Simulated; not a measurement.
# GePH3 at 11 levels of theory: results, times and hardware

GePH3 has 5 atoms, and is taken here with a charge of +1 and with spin multiplicity 2. A run at the CCSDT(Q)/cc-pVTZ level (119 basis functions) needed 2.5 min, on one NVIDIA H100 GPU and 2 threads of an AMD EPYC 7R13 (Zen 3). Every run below took under five minutes.

Neighbour distances: Ge–P 2.31 Å, Ge–H 1.54 Å. Single points, computed with an electronic-structure code. Settings: cc-pVTZ (119 functions).

| Method | Energy (hartree) | Correlation energy (hartree) | Wall time | Hardware | Notes |
| --- | --- | --- | --- | --- | --- |
| PBE | −2419.31812 | – | 10 s | 1 × NVIDIA H100 + 2 threads, AMD EPYC 7R13 (Zen 3) | unrestricted |
| revPBE | −2419.57661 | – | 12 s | 1 × NVIDIA H100 + 2 threads, AMD EPYC 7R13 (Zen 3) | unrestricted |
| r²SCAN | −2419.75709 | – | 22 s | 1 × NVIDIA H100 + 2 threads, AMD EPYC 7R13 (Zen 3) | unrestricted |
| HF | −2417.54606 | – | 22 s | 1 thread, AMD EPYC 7R13 (Zen 3) | unrestricted |
| B3LYP | −2419.86667 | – | 8.5 s | 1 × NVIDIA H100 + 2 threads, AMD EPYC 7R13 (Zen 3) | unrestricted |
| PBE0 | −2419.40047 | – | 10 s | 1 × NVIDIA H100 + 2 threads, AMD EPYC 7R13 (Zen 3) | unrestricted |
| ωB97M-V | −2419.64818 | – | 14 s | 1 × NVIDIA H100 + 2 threads, AMD EPYC 7R13 (Zen 3) | unrestricted |
| B2PLYP | −2419.25443 | – | 11 s | 1 × NVIDIA H100 + 2 threads, AMD EPYC 7R13 (Zen 3) | 19 frozen orbitals; unrestricted |
| RPA@PBE | −2417.94807 | −0.46236 | 29 s | 1 × NVIDIA H100 + 2 threads, AMD EPYC 7R13 (Zen 3) | 19 frozen orbitals; unrestricted |
| CCSD(T) | −2417.80079 | −0.26683 | 28 s | 1 × NVIDIA H100 + 2 threads, AMD EPYC 7R13 (Zen 3) | 19 frozen orbitals; restricted open-shell |
| CCSDT(Q) | −2417.80309 | −0.26914 | 2.5 min | 1 × NVIDIA H100 + 2 threads, AMD EPYC 7R13 (Zen 3) | 19 frozen orbitals; restricted open-shell |

No ratio to PBE is drawn for the higher levels, because of different settings or searches for a lower state. ⟨S²⟩ of the unrestricted determinant reaches 1.32, against 0.75 for a pure spin state. CCSDT(Q) lies 2.30 millihartree below CCSD(T). A busy host probably lengthened several of these runs.

The CCSDT(Q) run was launched with `dft run in.yaml --threads 2 --pin off --events-out ev --progress --plain --max-ram 24576MiB --backend cuda --devices 0, --max-vram 18GiB`.

Times are wall-clock times, each measured once on a host shared with other jobs, which makes it rough. Other jobs may have used the GPU too. The times of the program are those of a development build of December 2026. Unless noted, its times include a search for a lower state from other starts. Results belong to these settings; their convergence is not shown here.
